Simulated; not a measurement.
# What LDA and CCSD(T) cost for CH6F2Si2

CH6F2Si2 (SMILES FC[SiH2][SiH2]F) has 11 atoms, and is taken here as neutral and with spin multiplicity 1. A run at the CCSD(T)/def2-TZVPP level (261 basis functions) took 4.9 min, on 4 threads of an Arm Neoverse N1. Every run below took under ten minutes.

Neighbour distances include: Si–Si 2.34 Å, Si–F 1.61 Å, Si–C 1.90 Å, C–F 1.39 Å. Single points, run with an electronic-structure code. Each run used 4 threads of an Arm Neoverse N1.

| Method | Basis | Energy (hartree) | Correlation energy (hartree) | HOMO–LUMO gap (eV) | Dipole (D) | Wall time | Notes |
| --- | --- | --- | --- | --- | --- | --- | --- |
| LDA | def2-TZVPP (261 functions) | −816.55822 | – | 5.33 | – | 2.4 s |  |
| BLYP-D4 | def2-TZVPP (261 functions) | −820.52285 | – | 5.53 | – | 3.6 s |  |
| B97M-V | def2-TZVPP (261 functions) | −820.33247 | – | 5.98 | – | 17 s |  |
| r²SCAN-D4 | def2-TZVPP (261 functions) | −820.39382 | – | 6.07 | 1.65 | 8.5 s | also forces |
| HSE06-D4 | def2-TZVPP (261 functions) | −820.04928 | – | 6.80 | – | 6.0 s |  |
| LC-ωPBE | def2-TZVPP (261 functions) | −820.24178 | – | 12.40 | – | 4.4 s |  |
| PBE0-D4 | def2-TZVPP (261 functions) | −820.07372 | – | 7.58 | – | 5.5 s |  |
| PBE-QIDH | def2-TZVPP (261 functions) | −819.86809 | – | – | – | 9.0 s | 13 frozen orbitals |
| MP2 | def2-QZVPP (491 functions) | −819.30140 | −0.99331 | – | – | 35 s | 13 frozen orbitals |
| RPA@PBE | def2-TZVPP (261 functions) | −819.72312 | −1.51598 | – | – | 8.5 s | 13 frozen orbitals |
| CCSD(T) | def2-TZVPP (261 functions) | −819.27248 | −0.99369 | – | – | 4.9 min | 13 frozen orbitals |

At the same numerical settings on the same kind of machine, PBE-QIDH/def2-TZVPP took about 3.8 times as long as LDA/def2-TZVPP, RPA@PBE/def2-TZVPP about 3.6 times and CCSD(T)/def2-TZVPP about 120 times. No ratio to LDA/def2-TZVPP is drawn for r²SCAN-D4/def2-TZVPP or MP2/def2-QZVPP, since the runs differ in settings.

Times are wall-clock times, each measured once on a shared host, where other jobs can slow it. The program was a development build of December 2026, and later builds may differ in speed. Unless noted, its times include a search for a lower state from other starts. The results hold for the settings shown, and need not be converged.
